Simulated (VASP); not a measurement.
How long does r²SCAN take for Ti14CuN16?

The system is a supercell of composition Ti14CuN16. A run at the r²SCAN level (31 atoms, 3×3×3 k mesh) needed 91 min in VASP, with 1 MPI rank on an Intel Xeon.

Cell: 31 atoms, edges of 7.355 Å, angles of 109.5°, 9.88 Å³ per atom. Single points with forces and stress, run with VASP 6.6.1. Settings: a 3×3×3 k mesh; no spin polarisation.

Method  Basis                       Gap (eV)  Pressure (GPa)  Largest force (eV/Å)  Wall time  Hardware
PBE     PAW (Cu, N, Ti_sv), 520 eV  none      −0.3            0.050                 43 min     1 MPI rank, Intel Xeon Platinum 8259CL (Cascade Lake)
PBEsol  PAW (Cu, N, Ti_sv), 520 eV  none      −8.4            0.085                 76 min     1 MPI rank, Intel Xeon Platinum 8259CL (Cascade Lake)
r²SCAN  PAW (Cu, N, Ti_sv), 580 eV  none      −2.6            0.147                 91 min     1 MPI rank, Intel Xeon

No ratio to PBE is drawn for r²SCAN, since the runs differ in hardware and settings. The time of r²SCAN includes a first step with PBE, which took 37 min.

Each step of the r²SCAN run was launched with:
    mpirun -np 1 vasp_std > vasp.out

Each time is the wall time of a single run on a shared host, where other jobs can slow it. Results belong to these settings; their convergence is not shown here.
